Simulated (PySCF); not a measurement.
# How long does PBE0 take for C6H4ClF3?

C6H4ClF3 (SMILES FC(F)(F)C1C=CC=C1Cl) has 14 atoms, and is taken here as neutral and with spin multiplicity 1. An NMR calculation at the PBE0/pcSseg-1 level (197 basis functions) finished in 32 s in PySCF, on 1 thread of an Arm Neoverse V1. Every run below took under a minute.

Neighbour distances: C–Cl 1.70 Å, C–F 1.34 Å, C–C 1.34 to 1.52 Å, C–H 1.07 to 1.09 Å. NMR calculations, run with PySCF 2.14.0 (with in-house routines). Settings: density fitting.
- BHandHLYP (pcseg-1, 164 functions; also fields on a grid): 18 s on 1 thread of an Arm Neoverse V2; mean C shielding 68.3 ppm, mean H shielding 26.25 ppm, HOMO–LUMO gap 7.24 eV
- PBE0 (pcSseg-1, 197 functions; also field gradients): 32 s on 1 thread of an Arm Neoverse V1; mean C shielding 59.1 ppm, mean H shielding 25.82 ppm, HOMO–LUMO gap 5.33 eV

No cost ratio is given, since the runs differ in hardware and settings.

Each time is the wall time of a single run on a shared host, where other jobs can slow it. Results belong to these settings; their convergence is not shown here.
